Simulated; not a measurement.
# Timings for TiO2: PBE, r²SCAN and more

The system is a crystal of composition TiO2. A relaxation of cell and atoms at the r²SCAN level (9 atoms, 6×6×5 k mesh) needed 51 s, on 4 threads of an Arm Neoverse V2. Every run below took under five minutes.

Starting cell: 9 atoms, space group P3_121, edges of 5.582, 5.582 and 6.082 Å, angles of 90°, 90° and 120°, 18.24 Å³ per atom. Relaxations of cell and atoms, run with an electronic-structure code. Settings: a 6×6×5 k mesh; no spin polarisation. Each one ran with 4 threads of an Arm Neoverse V2.
- PBE (plane waves to 420 eV with PAW): 73 s; relaxed volume 20.09 Å³/atom, gap 3.38 eV
- RPBE-D3(BJ) (plane waves to 420 eV with PAW): 71 s; relaxed volume 10.40 Å³/atom, gap 2.57 eV
- r²SCAN (plane waves to 500 eV with PAW): 51 s; relaxed volume 17.96 Å³/atom, gap 4.12 eV

No ratio to PBE is drawn for r²SCAN, since the runs differ in settings.

The r²SCAN run was launched with `dft run input.yaml --threads 4 --pin off --max-ram 11264MiB --backend cpu --events-out ev --progress --plain --runs-dir out`.

Each time is the wall time of a single run on a host shared with other jobs, which makes it rough. The program was a development build of December 2026, and later builds may differ in speed. Gaps are read on the k mesh, which can miss the band edges. The results hold for the settings shown, and need not be converged.
